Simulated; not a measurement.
# C2H6N2: results and run times by method

C2H6N2 (SMILES N=CCN) has 10 atoms, and is taken here as neutral and with spin multiplicity 3, which need not be its ground state. A run at the ωB97X/def2-TZVPP level (208 basis functions) needed 37 s, on 2 threads of an Arm Neoverse V1.

Neighbour distances: C–N 1.26 to 1.44 Å, C–C 1.50 Å, N–H 1.01 to 1.02 Å, C–H 1.10 Å. Single point, run with an electronic-structure code. Settings: def2-TZVPP (208 functions); unrestricted. ωB97X took 37 s on 2 threads of an Arm Neoverse V1. Result: energy −189.14982 hartree.

Another geometry was used too. Neighbour distances: C–N 1.24 to 1.55 Å, C–C 1.49 Å, N–H 0.89 to 1.11 Å, C–H 1.01 to 1.11 Å. The geometry need not be a minimum. Single point with forces, computed with an electronic-structure code. Settings: cc-pVTZ-DK (204 functions); unrestricted. r²SCAN0 took 16 s on 2 threads of an Arm Neoverse V1. Result: energy −189.10790 hartree, dipole 2.22 D.

The ωB97X/def2-TZVPP run was launched with `dft run in.yaml --threads 2 --pin off --events-out ev --progress --plain --max-ram 4352MiB`.

Times are wall-clock times, each measured once on a shared host, where other jobs can slow it. The times of the program are those of a development build of December 2026. Unless noted, its times include a search for a lower state from other starts. Results belong to these settings; their convergence is not shown here.
